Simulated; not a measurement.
B31N32 at 2 levels of theory: results, times and hardware

The system is a supercell of composition B31N32 with a charge of −2 per cell. A run at the HSE06 level (63 atoms, 1×1×1 shifted k mesh) took 42 s, on one NVIDIA H100 GPU and 2 threads of an AMD EPYC 7R13 (Zen 3).

Cell: 63 atoms, edges of 7.212 Å, angles of 90°, 5.95 Å³ per atom. Single point with forces, populations, fields on a grid and analysis of states, run with an electronic-structure code. Settings: plane waves to 420 eV with PAW; a 1×1×1 shifted k mesh; spin-polarised; symmetry off. HSE06 took 42 s on one NVIDIA H100 GPU and 2 threads of an AMD EPYC 7R13 (Zen 3). Result: gap 0.53 eV, largest force 0.996 eV/Å, net moment 1.00 μB.

At one k point in this cell, the results of HSE06 may be off. The forces show that the atoms are well away from equilibrium.

Starting cell: 63 atoms, edges of 7.212 Å, angles of 90°, 5.95 Å³ per atom. Its atoms' positions may differ from those above. Relaxation of the atoms, run with an electronic-structure code. Further output: populations. Settings: plane waves to 420 eV with PAW; a 1×1×1 shifted k mesh; spin-polarised; symmetry off. PBEsol took 11 s on one NVIDIA H100 GPU and 2 threads of an AMD EPYC 7R13 (Zen 3). Result: no gap, net moment 1.00 μB.

The HSE06 run was launched with:
    dft run in.yaml --threads 2 --pin off --max-ram 20900MiB --runs-dir r --events-out ev --progress --plain --backend cuda --devices 0, --max-vram 18GiB

Times are wall-clock times, each measured once on a shared host, where other jobs can slow it. Other jobs may have used the GPU too. The program was a development build of December 2026, and later builds may differ in speed. With spin, its times can include a search for a lower state. Gaps lie between the cell's highest filled and lowest empty level on the k mesh. The 1×1×1 mesh is coarse, and a denser one would cost more. Results belong to these settings; their convergence is not shown here.
